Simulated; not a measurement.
# What r²SCAN and CCSD(T) cost for C2PS

C2PS (SMILES [P-]=C=C=S) has 4 atoms, and is taken here with a charge of −1 and with spin multiplicity 1. A run at the CCSD(T)/def2-SVPD level (91 basis functions) finished in 30 s, on 1 thread of an AMD EPYC (Zen 3). Every run below took under a minute.

Neighbour distances: C–S 1.63 Å, C–P 1.65 Å, C–C 1.28 Å. Single points, run with an electronic-structure code. Each run used 1 thread of an AMD EPYC (Zen 3).
- MP2 (def2-TZVPPD, 173 functions; 12 frozen orbitals): 18 s; energy −814.60240 hartree, correlation energy −0.61476 hartree
- CCSD(T) (def2-SVPD, 91 functions; 12 frozen orbitals): 30 s; energy −814.22070 hartree, correlation energy −0.56985 hartree

No cost ratio is given, since the runs differ in settings.

Another geometry was used too. Neighbour distances: C–S 1.63 Å, C–P 1.66 Å, C–C 1.27 Å. Single point, computed with an electronic-structure code. Settings: def2-TZVPD (163 functions). PBE0 took 12 s on 1 thread of an AMD EPYC (Zen 3). Result: energy −815.40648 hartree.

Another geometry was used too. Neighbour distances: C–S 1.62 Å, C–P 1.65 Å, C–C 1.25 Å. Single point, run with an electronic-structure code. Settings: def2-SVPD (91 functions); no search from other starts. r²SCAN-D4 took 45 s on 1 thread of an AMD EPYC (Zen 3). Result: energy −815.34183 hartree.

The CCSD(T)/def2-SVPD run was launched with `dft run input.yaml --threads 1 --pin off --max-ram 2610MiB --events-out events.jsonl --progress --plain --runs-dir runs`.

Each time is the wall time of a single run on a host shared with other jobs, which makes it rough. The times of the program are those of a development build of December 2026. Unless noted, its times include a search for a lower state from other starts. Results belong to these settings; their convergence is not shown here.
